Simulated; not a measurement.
C4H2ClNO: results and run times by method

C4H2ClNO (SMILES N#CC=C(Cl)C=O) has 9 atoms, and is taken here as neutral and with spin multiplicity 1. A run at the CCSD(T)/def2-SVP level (112 basis functions) took 14 s, on 2 threads of an Intel Xeon at 2.7 GHz. Every run below took under a minute.

Neighbour distances include: C–Cl 1.71 Å, C–O 1.20 Å, C–N 1.16 Å, C–C 1.35 to 1.50 Å. Single points, computed with an electronic-structure code. Hardware for each run: 2 threads of an Intel Xeon at 2.7 GHz.

Method   Basis                       Energy (hartree)  Correlation energy (hartree)  Wall time  Notes
MP2      def2-TZVPP (256 functions)  −742.73591        −1.21666                      9.6 s      11 frozen orbitals
CCSD(T)  def2-SVP (112 functions)    −742.08154        −1.04887                      14 s       11 frozen orbitals

No cost ratio is given, since the runs differ in settings.

Another geometry was used too. Neighbour distances include: C–Cl 1.72 Å, C–O 1.20 Å, C–N 1.15 Å, C–C 1.35 to 1.48 Å. Single point, run with an electronic-structure code. Settings: def2-SVP (112 functions); no search from other starts. r²SCAN-D4 took 1.4 s on 2 threads of an Intel Xeon at 2.7 GHz. Result: energy −743.20581 hartree.

The CCSD(T)/def2-SVP run was launched with:
    dft run input.yaml --threads 2 --pin off --max-ram 4350MiB --events-out events.jsonl --progress --plain --runs-dir runs

Times are wall-clock times, each measured once on a shared host, where other jobs can slow it. The program was a development build of December 2026, and later builds may differ in speed. Unless noted, its times include a search for a lower state from other starts. Results belong to these settings; their convergence is not shown here.
